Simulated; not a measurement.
# The cost of calculations on Si2PH2F

Si2PH2F (SMILES F[SiH2]P=[Si]) has 6 atoms, and is taken here as neutral and with spin multiplicity 3, which need not be its ground state. A run at the r²SCAN-D4/def2-SVP level (78 basis functions) took 5.4 s, on 1 thread of an Intel Xeon at 2.7 GHz.

Neighbour distances: Si–P 2.22 to 2.25 Å, Si–F 1.62 Å, Si–H 1.45 to 1.46 Å. Single points, run with an electronic-structure code. Settings: unrestricted. Each run used 1 thread of an Intel Xeon at 2.7 GHz.

| Method | Basis | Energy (hartree) | Wall time | Notes |
| --- | --- | --- | --- | --- |
| r²SCAN-D4 | def2-SVP (78 functions) | −1020.84418 | 5.4 s | no search from other starts |
| HF | STO-3G (34 functions) | −1007.23768 | 1.5 s |  |

No cost ratio is given, since the runs differ in settings.

The r²SCAN-D4/def2-SVP run was launched with `dft run input.yaml --threads 1 --pin off --max-ram 2610MiB --events-out events.jsonl --progress --plain --runs-dir runs`.

Times are wall-clock times, each measured once on a host shared with other jobs, which makes it rough. The times of the program are those of a development build of December 2026. Unless noted, its times include a search for a lower state from other starts. The results hold for the settings shown, and need not be converged.
